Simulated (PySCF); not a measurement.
# C5H13BP2Si: results and run times by method

C5H13BP2Si (SMILES CC#C[SiH](P)PB(C)C) has 22 atoms, and is taken here as neutral and with spin multiplicity 1. An NMR calculation at the PBE0/pcSseg-1 level (239 basis functions) finished in 54 s in PySCF, on 1 thread of an Arm Neoverse V2. Every run below took under a minute.

Neighbour distances include: Si–P 2.25 to 2.27 Å, Si–C 1.82 Å, B–P 1.91 Å, C–C 1.22 to 1.45 Å. NMR calculations, computed with PySCF 2.14.0 (with in-house routines). Settings: pcSseg-1 (239 functions); density fitting. Hardware for each run: 1 thread of an Arm Neoverse V2.

| Method | Mean C shielding (ppm) | Mean H shielding (ppm) | HOMO–LUMO gap (eV) | Wall time | Notes |
| --- | --- | --- | --- | --- | --- |
| PBE | 131.9 | 29.25 | 4.10 | 57 s |  |
| PBE0 | 135.9 | 29.38 | 6.06 | 54 s | also field gradients |

No ratio is drawn from the two times, since the runs differ in settings.

Times are wall-clock times, each measured once on a host shared with other jobs, which makes it rough. Results belong to these settings; their convergence is not shown here.
